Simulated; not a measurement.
# How long does HSE06 take for HfSi32C31?

The system is a supercell of composition HfSi32C31 with a charge of −1 per cell. A run at the HSE06 level (64 atoms, 1×1×1 shifted k mesh) finished in 32 s, on one NVIDIA GB300 GPU and 8 threads of an Arm Neoverse V2. Every run below took under a minute.

Cell: 64 atoms, edges of 8.714 Å, angles of 90°, 10.34 Å³ per atom. Single point with forces, populations and analysis of states, run with an electronic-structure code. Settings: plane waves to 420 eV with PAW; a 1×1×1 shifted k mesh; spin-polarised; symmetry off. HSE06 took 32 s on one NVIDIA GB300 GPU and 8 threads of an Arm Neoverse V2. Result: largest force 0.337 eV/Å.

At one k point in this cell, the results of HSE06 may be off.

Starting cell: 64 atoms, edges of 8.714 Å, angles of 90°, 10.34 Å³ per atom. Its atoms' positions may differ from those above. Relaxation of the atoms, run with an electronic-structure code. Further output: populations. Settings: plane waves to 420 eV with PAW; a 1×1×1 shifted k mesh; spin-polarised; symmetry off. PBEsol took 23 s on one NVIDIA GB300 GPU and 8 threads of an Arm Neoverse V2. Result: gap 0.17 eV, net moment 1.00 μB.

Times are wall-clock times, each measured once on a host shared with other jobs, which makes it rough. Other jobs may have used the GPU too. The times of the program are those of a development build of December 2026. With spin, its times can include a search for a lower state. Gaps lie between the cell's highest filled and lowest empty level on the k mesh. The 1×1×1 mesh is coarse, and a denser one would cost more. The results hold for the settings shown, and need not be converged.
